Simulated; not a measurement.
# CH5BO at 12 levels of theory: results, times and hardware

CH5BO has 8 atoms, and is taken here as neutral and with spin multiplicity 1. A run at the CCSD(T)/def2-TZVPP level (163 basis functions) finished in 17 s, on 2 threads of an Arm Neoverse V2. Every run below took under a minute.

Neighbour distances: C–O 1.21 Å, B–O 1.60 Å, C–H 1.09 to 1.10 Å, B–H 1.21 Å. Single points, run with an electronic-structure code. Hardware for each run: 2 threads of an Arm Neoverse V2.

| Method | Basis | Energy (hartree) | Correlation energy (hartree) | HOMO–LUMO gap (eV) | Wall time | Notes |
| --- | --- | --- | --- | --- | --- | --- |
| BLYP-D4 | def2-TZVPP (163 functions) | −141.15148 | – | – | 1.2 s |  |
| PBE-D4 | def2-TZVPP (163 functions) | −141.00956 | – | – | 1.1 s |  |
| B97M-V | def2-TZVPP (163 functions) | −141.17559 | – | – | 5.5 s |  |
| r²SCAN-D4 | def2-TZVPP (163 functions) | −141.10599 | – | – | 2.0 s |  |
| HF | STO-3G (20 functions) | −138.46958 | – | – | 0.10 s |  |
| B3LYP-D4 | def2-TZVPP (163 functions) | −141.20868 | – | – | 1.4 s |  |
| PBE0-D4 | def2-TZVPP (163 functions) | −141.01908 | – | 5.24 | 1.4 s |  |
| ωB97M-V | def2-TZVPP (163 functions) | −141.12041 | – | – | 4.3 s |  |
| B2PLYP | def2-TZVPP (163 functions) | −141.07399 | – | – | 2.2 s | 3 frozen orbitals |
| MP2 | def2-QZVPP (321 functions) | −140.89419 | −0.56045 | – | 9.0 s | 3 frozen orbitals |
| RPA@PBE | def2-TZVPP (163 functions) | −141.17462 | −0.88924 | – | 2.6 s | 3 frozen orbitals |
| CCSD(T) | def2-TZVPP (163 functions) | −140.90207 | −0.57528 | – | 17 s | 3 frozen orbitals |

At the same numerical settings on the same kind of machine, B2PLYP/def2-TZVPP took about 2.0 times as long as PBE-D4/def2-TZVPP, RPA@PBE/def2-TZVPP about 2.2 times and CCSD(T)/def2-TZVPP about 14 times. No ratio to PBE-D4/def2-TZVPP is drawn for MP2/def2-QZVPP, since the runs differ in settings.

The CCSD(T)/def2-TZVPP run was launched with `dft run in.yaml --threads 2 --pin off --events-out ev --progress --plain --max-ram 4352MiB`.

Times are wall-clock times, each measured once on a shared host, where other jobs can slow it. The program was a development build of December 2026, and later builds may differ in speed. Unless noted, its times include a search for a lower state from other starts. Results belong to these settings; their convergence is not shown here.
